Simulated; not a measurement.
# Timings for C2H4BeGe: HF and r²SCAN

C2H4BeGe has 8 atoms, and is taken here as neutral and with spin multiplicity 1. A run at the r²SCAN-D4/def2-SVP level (89 basis functions) took 3.3 s, on 2 threads of an Intel Xeon at 2.5 GHz (Skylake/Cascade Lake). Every run below took under ten seconds.

Neighbour distances include: Ge–C 1.94 Å, Be–Ge 2.64 Å, C–C 1.35 Å, Be–C 1.72 Å. Single points, computed with an electronic-structure code. Hardware for each run: 2 threads of an Intel Xeon at 2.5 GHz (Skylake/Cascade Lake).
- r²SCAN-D4 (def2-SVP, 89 functions; no search from other starts): 3.3 s; energy −2169.87380 hartree, HOMO–LUMO gap 2.16 eV
- HF (STO-3G, 37 functions): 0.58 s; energy −2143.21832 hartree

No cost ratio is given, since the runs differ in settings.

The r²SCAN-D4/def2-SVP run was launched with `dft run input.yaml --threads 2 --pin off --max-ram 4350MiB --events-out events.jsonl --progress --plain --runs-dir runs`.

Each time is the wall time of a single run on a host shared with other jobs, which makes it rough. The program was a development build of December 2026, and later builds may differ in speed. Unless noted, its times include a search for a lower state from other starts. Results belong to these settings; their convergence is not shown here.
